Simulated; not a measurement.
The cost of calculations on CCuNaS

CCuNaS (SMILES [Na][S]#[C][Cu]) has 4 atoms, and is taken here as neutral and with spin multiplicity 1. A run at the r²SCAN-D4/def2-SVP level (78 basis functions) took 3.6 s, on 1 thread of an Arm Neoverse V1. Every run below took under ten seconds.

Neighbour distances: Cu–C 1.91 Å, Na–S 2.64 Å, C–S 1.64 Å. Single points, run with an electronic-structure code. Hardware for each run: 1 thread of an Arm Neoverse V1.

Method     Basis                    Energy (hartree)  Wall time  Notes
r²SCAN-D4  def2-SVP (78 functions)  −2238.48735       3.6 s      no search from other starts
HF         STO-3G (41 functions)    −2210.63114       2.2 s

No ratio is drawn from the two times, since the runs differ in settings.

The r²SCAN-D4/def2-SVP run was launched with:
    dft run input.yaml --threads 1 --pin off --max-ram 2610MiB --events-out events.jsonl --progress --plain --runs-dir runs

Times are wall-clock times, each measured once on a shared host, where other jobs can slow it. The program was a development build of December 2026, and later builds may differ in speed. Unless noted, its times include a search for a lower state from other starts. The results hold for the settings shown, and need not be converged.
